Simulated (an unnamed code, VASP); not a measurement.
VCu3Se4 at 4 levels of theory: results, times and hardware

The system is a crystal of composition VCu3Se4. A run at the HSE06 level (8 atoms, 4×4×4 k mesh) needed 4.0 min in the unnamed code, on 4 threads of an Arm Neoverse V1.

Cell: 8 atoms, space group P-43m, edges of 5.581 Å, angles of 90°, 21.73 Å³ per atom. Single points with forces and stress, run with the unnamed code. Settings: no spin polarisation.

Method  Basis        k mesh  Gap (eV)  Pressure (GPa)  Largest force (eV/Å)  Wall time  Hardware                    Notes
PBE     PAW, 420 eV  6×6×6   0.84      2.1             0.291                 23 s       4 threads, Arm Neoverse V1  also bands on a path
r²SCAN  PAW, 500 eV  4×4×4   0.99      0.0             0.001                 15 s       2 threads, Arm Neoverse V2
HSE06   PAW, 420 eV  4×4×4   1.73      0.5             0.364                 4.0 min    4 threads, Arm Neoverse V1  also bands on a path
PBE0    PAW, 420 eV  4×4×4   2.44      0.3             0.380                 4.0 min    4 threads, Arm Neoverse V1  also bands on a path

No ratio to PBE is drawn for r²SCAN, HSE06 or PBE0, since the runs differ in hardware or settings.

Starting cell: 8 atoms, space group P-43m, edges of 5.575 Å, angles of 90°, 21.66 Å³ per atom. Relaxation of cell and atoms, computed with VASP 6.6.1. Settings: plane waves to 660 eV with PAW (Cu, Se, V_sv); a 6×6×6 k mesh; no spin polarisation; r²SCAN. Result: relaxed volume 21.74 Å³/atom, gap 0.99 eV.

The HSE06 run was launched with:
    dft run input.yaml --threads 4 --pin off --max-ram 5529MiB --backend cpu --events-out ev --progress --plain --runs-dir out

Each time is the wall time of a single run on a host shared with other jobs, which makes it rough. The unnamed code was a development build of December 2026, and later builds may differ in speed. Gaps are read on the k mesh, which can miss the band edges. Results belong to these settings; their convergence is not shown here.
